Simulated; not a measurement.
# The cost of calculations on CAuBrO

CAuBrO has 4 atoms, and is taken here with a charge of −1 and with spin multiplicity 2. A run at the PBE0-D4/def2-TZVPD level (177 basis functions) finished in 38 s, on 4 threads of an Arm Neoverse N1, building on an earlier run. Every run below took under five minutes.

Neighbour distances: Au–Br 2.37 Å, Au–C 1.90 Å, C–O 1.14 Å. Single points, computed with an electronic-structure code. Settings: def2-TZVPD (177 functions); unrestricted; no search from other starts; core potential; started from an earlier run. Hardware for each run: 4 threads of an Arm Neoverse N1.

| Method | Energy (hartree) | Wall time |
| --- | --- | --- |
| PBE-D4 | −2822.91114 | 23 s |
| r²SCAN-D4 | −2823.36271 | 2.2 min |
| PBE0-D4 | −2822.94512 | 38 s |

No ratio to PBE-D4 is drawn for r²SCAN-D4 or PBE0-D4, because of a start from an earlier run. The highest filled level lies above zero in at least one run, where the extra charge is then held only by the finite basis.

The PBE0-D4 run was launched with `dft run in.yaml --threads 4 --pin off --events-out ev --progress --plain --max-ram 3916MiB`.

Times are wall-clock times, each measured once on a shared host, where other jobs can slow it. The times of the program are those of a development build of December 2026. Results belong to these settings; their convergence is not shown here.
